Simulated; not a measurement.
# Timings for C2H3OSi: PBE, CCSD(T) and more

C2H3OSi has 7 atoms, and is taken here with a charge of +1 and with spin multiplicity 1. A run at the CCSD(T)/def2-TZVPP level (177 basis functions) took 32 s, on 2 threads of an Arm Neoverse V1. Every run below took under a minute.

Neighbour distances include: Si–C 2.04 Å, C–O 1.24 Å, C–C 1.25 Å, Si–H 1.52 Å. Single points, computed with an electronic-structure code. Settings: def2-TZVPP (177 functions). Hardware for each run: 2 threads of an Arm Neoverse V1.

| Method | Energy (hartree) | Correlation energy (hartree) | HOMO–LUMO gap (eV) | Wall time | Notes |
| --- | --- | --- | --- | --- | --- |
| PBE-D4 | −442.07437 | – | – | 1.6 s |  |
| r²SCAN-D4 | −442.27871 | – | – | 3.3 s |  |
| B3LYP-D4 | −442.42313 | – | – | 2.4 s |  |
| PBE0-D4 | −442.09652 | – | 4.39 | 2.4 s |  |
| ωB97M-V | −442.32327 | – | – | 7.5 s |  |
| CCSD(T) | −441.64334 | −0.68003 | – | 32 s | 8 frozen orbitals |

At the same numerical settings on the same kind of machine, r²SCAN-D4 took about 2.0 times as long as PBE-D4, ωB97M-V about 4.6 times and CCSD(T) about 19 times.

The CCSD(T) run was launched with `dft run in.yaml --threads 2 --pin off --events-out ev --progress --plain --max-ram 4352MiB`.

Each time is the wall time of a single run on a shared host, where other jobs can slow it. The times of the program are those of a development build of December 2026. Unless noted, its times include a search for a lower state from other starts. Results belong to these settings; their convergence is not shown here.
